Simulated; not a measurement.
What PBE and HSE06 cost for Hf5O10

The system is a slab of composition Hf5O10. A run at the HSE06 level (15 atoms, 6×6×1 k mesh) finished in 45 s, on 4 threads of an AMD EPYC 9R45 (Zen 5).

Cell: 15 atoms, edges of 3.605, 3.605 and 27.245 Å, angles of 90°, 90° and 120°. Single points, computed with an electronic-structure code. Settings: plane waves to 420 eV with PAW (an earlier set); no spin polarisation. Each run used 4 threads of an AMD EPYC 9R45 (Zen 5).

Method  k mesh   Gap (eV)  Wall time  Notes
PBE     15×15×1  3.96      13 s       also forces
HSE06   6×6×1    5.54      45 s       also fields on a grid

No cost ratio is given, since the runs differ in settings.

Another structure of this composition, at the start: 15 atoms, edges of 3.577, 5.059 and 21.154 Å, angles of 90°. Relaxation of the atoms, run with an electronic-structure code. Settings: plane waves to 500 eV with PAW (an earlier set); an 8×6×1 k mesh; no spin polarisation. r²SCAN took 87 s on 4 threads of an AMD EPYC 9R45 (Zen 5). Result: gap 3.41 eV.

The HSE06 run was launched with:
    dft run input.yaml --threads 4 --pin off --max-ram 12288MiB --backend cpu --events-out ev --progress --plain --runs-dir out

Each time is the wall time of a single run on a host shared with other jobs, which makes it rough. The program was a development build of December 2026, and later builds may differ in speed. Gaps lie between the cell's highest filled and lowest empty level on the k mesh. Results belong to these settings; their convergence is not shown here.
